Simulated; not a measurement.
# What r²SCAN and CCSD(T) cost for C2H10O2Si3

C2H10O2Si3 (SMILES C=CO[SiH]([SiH3])O[SiH3]) has 17 atoms, and is taken here as neutral and with spin multiplicity 1. A run at the CCSD(T)/def2-SVP level (160 basis functions) took 44 s, on 4 threads of an Arm Neoverse V1. Every run below took under a minute.

Neighbour distances include: Si–Si 2.35 Å, Si–O 1.65 to 1.68 Å, C–O 1.36 Å, C–C 1.33 Å. Single points, computed with an electronic-structure code. Each one ran with 4 threads of an Arm Neoverse V1.
- MP2 (def2-TZVPP, 390 functions; 19 frozen orbitals): 13 s; energy −1099.48049 hartree, correlation energy −1.15811 hartree
- CCSD(T) (def2-SVP, 160 functions; 19 frozen orbitals): 44 s; energy −1098.75866 hartree, correlation energy −1.03333 hartree

No ratio is drawn from the two times, since the runs differ in settings.

Another geometry was used too. Neighbour distances include: Si–Si 2.29 Å, Si–O 1.62 to 1.63 Å, C–O 1.35 Å, C–C 1.32 Å. Single point, computed with an electronic-structure code. Settings: def2-SVP (160 functions); no search from other starts. r²SCAN-D4 took 2.8 s on 4 threads of an Arm Neoverse V1. Result: energy −1100.56709 hartree.

The CCSD(T)/def2-SVP run was launched with `dft run input.yaml --threads 4 --pin off --max-ram 7830MiB --events-out events.jsonl --progress --plain --runs-dir runs`.

Each time is the wall time of a single run on a shared host, where other jobs can slow it. The times of the program are those of a development build of December 2026. Unless noted, its times include a search for a lower state from other starts. Results belong to these settings; their convergence is not shown here.
